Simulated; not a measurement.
# The cost of calculations on CO2Pd

CO2Pd has 4 atoms, and is taken here as neutral and with spin multiplicity 1. A run at the B2PLYP/def2-TZVPPD level needed 2.3 s, on 4 threads of an AMD EPYC 9R14 (Zen 4). Every run below took under ten seconds.

Neighbour distances: Pd–C 1.96 Å, C–O 1.22 Å. Single points, run with an electronic-structure code. Settings: def2-TZVPPD; core potential. Hardware for each run: 4 threads of an AMD EPYC 9R14 (Zen 4).
- PBE-D4: 0.90 s; energy −316.38471 hartree
- r²SCAN-D4: 1.5 s; energy −316.49958 hartree
- B3LYP-D4: 1.3 s; energy −316.59265 hartree
- PBE0-D4: 1.1 s; energy −316.33186 hartree
- ωB97M-V: 3.1 s; energy −316.41747 hartree
- B2PLYP (3 frozen orbitals): 2.3 s; energy −316.33593 hartree

On like hardware and at like settings, ωB97M-V took about 2.1 times as long as r²SCAN-D4, and B2PLYP about 1.6 times.

The B2PLYP run was launched with `dft run input.yaml --threads 4 --pin off --max-ram 10240MiB --backend cpu --events-out ev --progress --plain --runs-dir out`.

Each time is the wall time of a single run on a shared host, where other jobs can slow it. The program was a development build of December 2026, and later builds may differ in speed. Unless noted, its times include a search for a lower state from other starts. The results hold for the settings shown, and need not be converged.
